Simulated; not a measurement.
What PBE and RPA@PBE cost for IrO2

IrO2 has 3 atoms, and is taken here with a charge of +1 and with spin multiplicity 3, which need not be its ground state. A run at the RPA@PBE/def2-TZVP level (102 basis functions) took 1.9 s, on 4 threads of an Arm Neoverse V1, building on an earlier run.

Neighbour distances: Ir–O 1.68 Å. Single points, run with an electronic-structure code. Settings: def2-TZVP (102 functions); unrestricted; core potential; started from an earlier run. Each run used 4 threads of an Arm Neoverse V1.

Method        Energy (hartree)  Correlation energy (hartree)  Wall time  Notes
LDA           −253.22545        –                             0.55 s     no search from other starts
PBE-D4        −254.34549        –                             1.1 s      no search from other starts
r²SCAN-D4     −254.40702        –                             2.8 s      no search from other starts
HF            −252.79247        –                             1.6 s      no search from other starts
CAM-B3LYP-D4  −254.28972        –                             3.4 s      no search from other starts
PBE0-D4       −254.23216        –                             6.0 s
r²SCAN0-D4    −254.27198        –                             7.0 s      no search from other starts
MP2           −253.59465        −0.80218                      1.6 s      2 frozen orbitals; no search from other starts
RPA@PBE       −254.01670        −1.34801                      1.9 s      2 frozen orbitals; no search from other starts

No ratio to PBE-D4 is drawn for the higher levels, because of different settings or a start from an earlier run. ⟨S²⟩ of the unrestricted determinant reaches 2.92, against 2.00 for a pure spin state.

The RPA@PBE run was launched with:
    dft run in.yaml --threads 4 --pin off --events-out ev --progress --plain --max-ram 3916MiB

Each time is the wall time of a single run on a host shared with other jobs, which makes it rough. The times of the program are those of a development build of December 2026. Unless noted, its times include a search for a lower state from other starts. Results belong to these settings; their convergence is not shown here.
